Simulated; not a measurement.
# CH6AlFOSi: results and run times by method

CH6AlFOSi has 11 atoms, and is taken here as neutral and with spin multiplicity 1. A run at the CCSD(T)/def2-TZVPP level (261 basis functions) needed 3.0 min, on 4 threads of an Arm Neoverse V1. Every run below took under five minutes.

Neighbour distances include: Al–Si 2.46 Å, Si–F 1.61 Å, Al–O 2.00 Å, Si–C 1.93 Å. Single points, computed with an electronic-structure code. Each one ran with 4 threads of an Arm Neoverse V1.

| Method | Basis | Energy (hartree) | Correlation energy (hartree) | HOMO–LUMO gap (eV) | Dipole (D) | Wall time | Notes |
| --- | --- | --- | --- | --- | --- | --- | --- |
| PBE-D4 | def2-TZVPP (261 functions) | −748.34810 | – | 4.11 | 3.96 | 2.9 s | also forces |
| r²SCAN-D4 | def2-TZVPP (261 functions) | −748.70822 | – | 4.78 | 4.06 | 6.0 s | also forces |
| PBE0-D4 | def2-TZVPP (261 functions) | −748.40744 | – | 6.04 | – | 3.6 s |  |
| ωB97M-V | def2-TZVPP (261 functions) | −748.75226 | – | 9.59 | 4.00 | 14 s | also forces |
| ωB97X-V | def2-TZVPP (261 functions) | −748.71000 | – | 10.20 | – | 9.5 s |  |
| B2PLYP | def2-TZVPP (261 functions) | −748.48580 | – | – | – | 6.5 s | 13 frozen orbitals |
| MP2 | def2-QZVPP (491 functions) | −747.63937 | −0.93556 | – | – | 30 s | 13 frozen orbitals |
| CCSD(T) | def2-TZVPP (261 functions) | −747.61633 | −0.93913 | – | – | 3.0 min | 13 frozen orbitals |

On like hardware and at like settings, r²SCAN-D4/def2-TZVPP took about 2.1 times as long as PBE-D4/def2-TZVPP, and ωB97M-V/def2-TZVPP about 4.7 times. No ratio to PBE-D4/def2-TZVPP is drawn for the other higher levels, since the runs differ in settings.

The CCSD(T)/def2-TZVPP run was launched with `dft run in.yaml --threads 4 --pin off --events-out ev --progress --plain --max-ram 10444MiB`.

Each time is the wall time of a single run on a shared host, where other jobs can slow it. The program was a development build of December 2026, and later builds may differ in speed. Unless noted, its times include a search for a lower state from other starts. The results hold for the settings shown, and need not be converged.
